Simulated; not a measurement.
# Timings for AlSi2H6: r²SCAN, CCSD(T) and more

AlSi2H6 (SMILES [AlH2][SiH2][SiH2]) has 9 atoms, and is taken here as neutral and with spin multiplicity 2. A run at the CCSD(T)/def2-SVP level (84 basis functions) took 4.8 s, on 2 threads of an Intel Xeon Platinum 8259CL (Cascade Lake). Every run below took under ten seconds.

Neighbour distances: Si–Si 2.34 Å, Al–Si 2.44 Å, Si–H 1.49 to 1.50 Å, Al–H 1.59 Å. Single points, computed with an electronic-structure code. Settings: unrestricted. Each one ran with 2 threads of an Intel Xeon Platinum 8259CL (Cascade Lake).
- MP2 (def2-TZVPP, 210 functions; 15 frozen orbitals): 7.8 s; energy −823.55820 hartree, correlation energy −0.31459 hartree
- CCSD(T) (def2-SVP, 84 functions; 15 frozen orbitals): 4.8 s; energy −823.27493 hartree, correlation energy −0.32017 hartree

No ratio is drawn from the two times, since the runs differ in settings.

Another geometry was used too. Neighbour distances: Si–Si 2.30 Å, Al–Si 2.43 Å, Si–H 1.47 to 1.50 Å, Al–H 1.57 to 1.58 Å. Single point, computed with an electronic-structure code. Settings: def2-SVP (84 functions); unrestricted; no search from other starts. r²SCAN-D4 took 2.2 s on 2 threads of an Intel Xeon Platinum 8259CL (Cascade Lake). Result: energy −824.59750 hartree.

The CCSD(T)/def2-SVP run was launched with `dft run input.yaml --threads 2 --pin off --max-ram 4350MiB --events-out events.jsonl --progress --plain --runs-dir runs`.

Times are wall-clock times, each measured once on a host shared with other jobs, which makes it rough. The program was a development build of December 2026, and later builds may differ in speed. Unless noted, its times include a search for a lower state from other starts. The results hold for the settings shown, and need not be converged.
